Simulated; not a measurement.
# Timings for I3: PBE, PBE0 and more

I3 has 3 atoms, and is taken here with a charge of −1 and with spin multiplicity 3, which need not be its ground state. A run at the PBE0-D4/def2-TZVPD level (177 basis functions) finished in 65 s, on 4 threads of an Intel Xeon at 2.5 GHz. Every run below took under five minutes.

Neighbour distances: I–I 3.00 Å. Single points, run with an electronic-structure code. Settings: def2-TZVPD (177 functions); unrestricted; no search from other starts; core potential. Each run used 4 threads of an Intel Xeon at 2.5 GHz.

| Method | Energy (hartree) | Wall time | Notes |
| --- | --- | --- | --- |
| PBE-D4 | −893.19393 | 18 s | started from an earlier run |
| r²SCAN-D4 | −893.56919 | 41 s | started from an earlier run |
| PBE0-D4 | −893.25707 | 65 s |  |

No ratio to PBE-D4 is drawn for r²SCAN-D4 or PBE0-D4, because of different settings or a start from an earlier run. The highest filled level lies above zero in at least one run, where the extra charge is then held only by the finite basis.

The PBE0-D4 run was launched with `dft run in.yaml --threads 4 --pin off --events-out ev --progress --plain --max-ram 3916MiB`.

Times are wall-clock times, each measured once on a host shared with other jobs, which makes it rough. The times of the program are those of a development build of December 2026. The results hold for the settings shown, and need not be converged.
